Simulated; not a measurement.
# SiHBr2: results and run times by method

SiHBr2 has 4 atoms, and is taken here with a charge of +1 and with spin multiplicity 1. A run at the CCSD(T)/def2-TZVPP level (152 basis functions) finished in 33 s, on 2 threads of an Arm Neoverse V2. Every run below took under a minute.

Neighbour distances: Si–Br 2.16 to 2.66 Å, Br–H 1.43 Å. Single points, run with an electronic-structure code. Settings: def2-TZVPP (152 functions). Each run used 2 threads of an Arm Neoverse V2.

| Method | Energy (hartree) | Correlation energy (hartree) | HOMO–LUMO gap (eV) | Wall time | Notes |
| --- | --- | --- | --- | --- | --- |
| PBE-D4 | −5437.23095 | – | – | 1.3 s |  |
| r²SCAN-D4 | −5438.08211 | – | – | 3.1 s |  |
| B3LYP-D4 | −5438.22548 | – | – | 2.3 s |  |
| PBE0-D4 | −5437.42739 | – | 5.11 | 2.3 s |  |
| ωB97M-V | −5437.83905 | – | – | 7.5 s |  |
| CCSD(T) | −5434.79314 | −0.69126 | – | 33 s | 23 frozen orbitals |

At the same numerical settings on the same kind of machine, r²SCAN-D4 took about 2.4 times as long as PBE-D4, ωB97M-V about 5.8 times and CCSD(T) about 25 times.

The CCSD(T) run was launched with `dft run in.yaml --threads 2 --pin off --events-out ev --progress --plain --max-ram 4352MiB`.

Each time is the wall time of a single run on a shared host, where other jobs can slow it. The times of the program are those of a development build of December 2026. Unless noted, its times include a search for a lower state from other starts. Results belong to these settings; their convergence is not shown here.
